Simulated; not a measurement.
# What HF and r²SCAN cost for Si3H3Cl

Si3H3Cl has 7 atoms, and is taken here as neutral and with spin multiplicity 1. A run at the r²SCAN-D4/def2-SVP level (87 basis functions) needed 6.0 s, on 1 thread of an Intel Xeon at 2.5 GHz (Skylake/Cascade Lake). Every run below took under ten seconds.

Neighbour distances: Si–Cl 1.93 Å, Si–Si 2.25 Å, Si–H 1.52 Å. No bond of normal length joins SiCl, Si2H, H and H, which come within 2.11 Å. Single points, run with an electronic-structure code. Each run used 1 thread of an Intel Xeon at 2.5 GHz (Skylake/Cascade Lake).

| Method | Basis | Energy (hartree) | Wall time | Notes |
| --- | --- | --- | --- | --- |
| r²SCAN-D4 | def2-SVP (87 functions) | −1329.76323 | 6.0 s | no search from other starts |
| HF | STO-3G (39 functions) | −1312.80621 | 1.7 s |  |

No cost ratio is given, since the runs differ in settings.

The r²SCAN-D4/def2-SVP run was launched with `dft run input.yaml --threads 1 --pin off --max-ram 2610MiB --events-out events.jsonl --progress --plain --runs-dir runs`.

Times are wall-clock times, each measured once on a host shared with other jobs, which makes it rough. The program was a development build of December 2026, and later builds may differ in speed. Unless noted, its times include a search for a lower state from other starts. The results hold for the settings shown, and need not be converged.
